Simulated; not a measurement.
# RuSiH2: results and run times by method

RuSiH2 has 4 atoms, and is taken here as neutral and with spin multiplicity 5, which need not be its ground state. A run at the RPA@PBE/def2-SVP level (59 basis functions) finished in 27 s, on 1 thread of an Arm Neoverse V2. Every run below took under five minutes.

Neighbour distances: Ru–Si 2.17 Å, Si–H 1.50 Å. Single points, computed with an electronic-structure code. Settings: def2-SVP (59 functions); unrestricted; core potential. Hardware for each run: 1 thread of an Arm Neoverse V2.

| Method | Energy (hartree) | Correlation energy (hartree) | Wall time | Notes |
| --- | --- | --- | --- | --- |
| LDA | −383.99975 | – | 10 s |  |
| PBE | −385.23364 | – | 23 s |  |
| r²SCAN | −385.38205 | – | 45 s |  |
| HF | −384.04298 | – | 14 s |  |
| B3LYP | −385.41521 | – | 11 s |  |
| PBE0 | −385.23056 | – | 5.5 s |  |
| ωB97M-V | −385.23585 | – | 1.8 min |  |
| B2PLYP | −385.01882 | – | 58 s | 9 frozen orbitals |
| RPA@PBE | −384.45649 | −0.45214 | 27 s | 9 frozen orbitals |

No ratio to PBE is drawn for the higher levels, because of searches for a lower state.

The RPA@PBE run was launched with `dft run in.yaml --threads 1 --pin off --events-out ev --progress --plain --max-ram 2393MiB`.

Each time is the wall time of a single run on a shared host, where other jobs can slow it. The times of the program are those of a development build of December 2026. Unless noted, its times include a search for a lower state from other starts. The results hold for the settings shown, and need not be converged.
